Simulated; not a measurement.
# How long does r²SCAN take for RbBiF4?

The system is a crystal of composition RbBiF4. A run at the r²SCAN level (6 atoms, 4×6×6 k mesh) took 16 s, on 1 thread of an Intel Xeon 6975P-C (Granite Rapids).

Cell: 6 atoms, space group Amm2, edges of 6.586, 4.167 and 4.167 Å, angles of 89.7°, 90° and 90°, 19.06 Å³ per atom. Single points with forces and stress, computed with an electronic-structure code. Settings: a 4×6×6 k mesh; no spin polarisation. Each run used 1 thread of an Intel Xeon 6975P-C (Granite Rapids).

| Method | Basis | Gap (eV) | Pressure (GPa) | Largest force (eV/Å) | Wall time | Notes |
| --- | --- | --- | --- | --- | --- | --- |
| PBE | PAW, 420 eV | 4.00 | 0.0 | 0.002 | 82 s | also bands on a path, DOS, Bader charges, populations and fields on a grid |
| r²SCAN | PAW, 500 eV | 4.48 | −2.7 | 0.305 | 16 s |  |

No cost ratio is given, since the runs differ in settings.

The r²SCAN run was launched with `dft run input.yaml --threads 1 --pin off --max-ram 2560MiB --backend cpu --events-out ev --progress --plain --runs-dir out`.

Times are wall-clock times, each measured once on a shared host, where other jobs can slow it. The program was a development build of December 2026, and later builds may differ in speed. Gaps are read on the k mesh, which can miss the band edges. Results belong to these settings; their convergence is not shown here.
